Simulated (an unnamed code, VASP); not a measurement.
# LiSbBr6 at 2 levels of theory: results, times and hardware

The system is a crystal of composition LiSbBr6. A relaxation of cell and atoms at the r²SCAN+rVV10 level (8 atoms, 4×4×4 k mesh) finished in 63 s in the unnamed code, on 4 threads of an Arm Neoverse V1.

Starting cell: 8 atoms, space group R-3, edges of 7.094 Å, angles of 55.4°, 28.21 Å³ per atom. Relaxation of cell and atoms, computed with the unnamed code. Settings: plane waves to 500 eV with PAW; a 4×4×4 k mesh; no spin polarisation. r²SCAN+rVV10 took 63 s on 4 threads of an Arm Neoverse V1. Result: relaxed volume 28.28 Å³/atom, gap 1.14 eV.

The cell is the same as at the start above. Single point with forces and stress, computed with VASP 6.6.1. Settings: plane waves to 520 eV with PAW (Br, Li_sv, Sb); a 4×4×4 k mesh; no spin polarisation; PBEsol. Result: gap 0.75 eV, largest force 0.006 eV/Å.

A busy host probably lengthened the run of PBEsol.

The r²SCAN+rVV10 run was launched with `dft run input.yaml --threads 4 --pin off --max-ram 4608MiB --backend cpu --events-out ev --progress --plain --runs-dir out`.

Each time is the wall time of a single run on a host shared with other jobs, which makes it rough. The times of the unnamed code are those of a development build of December 2026. Gaps are read on the k mesh, which can miss the band edges. Results belong to these settings; their convergence is not shown here.
